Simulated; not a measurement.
# How long does HSE06 take for GaSi31H?

The system is a supercell of composition GaSi31H with a charge of +1 per cell. A run at the HSE06 level (33 atoms, 1×1×1 shifted k mesh) needed 31 s, on 8 threads of an Intel Xeon Platinum 8488C (Sapphire Rapids), building on an earlier run.

Cell: 33 atoms, edges of 9.474 Å, angles of 109.5°, 19.84 Å³ per atom. Single points with forces, run with an electronic-structure code. Settings: a 1×1×1 shifted k mesh; spin-polarised; total moment held. Hardware for each run: 8 threads of an Intel Xeon Platinum 8488C (Sapphire Rapids).

| Method | Basis | Gap (eV) | Largest force (eV/Å) | Net moment (μB) | Wall time | Notes |
| --- | --- | --- | --- | --- | --- | --- |
| PBE | PAW (an earlier set), 550 eV | 0.16 | 0.032 | 1.00 | 4.7 s |  |
| r²SCAN | PAW (an earlier set), 500 eV | 0.24 | 0.182 | 1.00 | 6.8 s |  |
| HSE06 | PAW (an earlier set), 420 eV | – | 0.170 | – | 31 s | started from an earlier run; also populations, field gradients and analysis of states |

No ratio to PBE is drawn for r²SCAN or HSE06, since the runs differ in settings. At one k point in this cell, the results of HSE06 may be off.

The HSE06 run was launched with `dft run input.yaml --threads 8 --pin off --max-ram 18841MiB --backend cpu --events-out ev --progress --plain --runs-dir out`.

Times are wall-clock times, each measured once on a shared host, where other jobs can slow it. The program was a development build of December 2026, and later builds may differ in speed. With spin, its times can include a search for a lower state. Gaps lie between the cell's highest filled and lowest empty level on the k mesh. The 1×1×1 mesh is coarse, and a denser one would cost more. The results hold for the settings shown, and need not be converged.
